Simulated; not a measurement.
# What PBE and BHLYP cost for CH5Al2FOS

CH5Al2FOS has 11 atoms, and is taken here with a charge of +1 and with spin multiplicity 2. A run at the BHLYP/cc-pVTZ-DK level (262 basis functions) finished in 13 s, on 4 threads of an Intel Xeon Platinum 8488C (Sapphire Rapids).

Neighbour distances include: Al–S 2.50 Å, Al–Al 2.55 Å, Al–F 1.66 Å, C–S 1.85 Å. Single point with forces, computed with an electronic-structure code. Settings: x2c-TZVPPall (289 functions); unrestricted. PBE-D3(BJ) took 11 s on 4 threads of an Intel Xeon Platinum 8488C (Sapphire Rapids). Result: energy −1100.64824 hartree.

Another geometry was used too. Neighbour distances include: Al–S 2.73 Å, Al–Al 2.51 Å, Al–F 1.62 Å, C–S 1.96 Å. The geometry need not be a minimum. Single point, run with an electronic-structure code. Settings: cc-pVTZ-DK (262 functions); unrestricted. BHLYP took 13 s on 4 threads of an Intel Xeon Platinum 8488C (Sapphire Rapids). Result: energy −1101.04558 hartree.

The BHLYP/cc-pVTZ-DK run was launched with `dft run in.yaml --threads 4 --pin off --events-out ev --progress --plain --max-ram 10444MiB`.

Each time is the wall time of a single run on a host shared with other jobs, which makes it rough. The times of the program are those of a development build of December 2026. Unless noted, its times include a search for a lower state from other starts. Results belong to these settings; their convergence is not shown here.
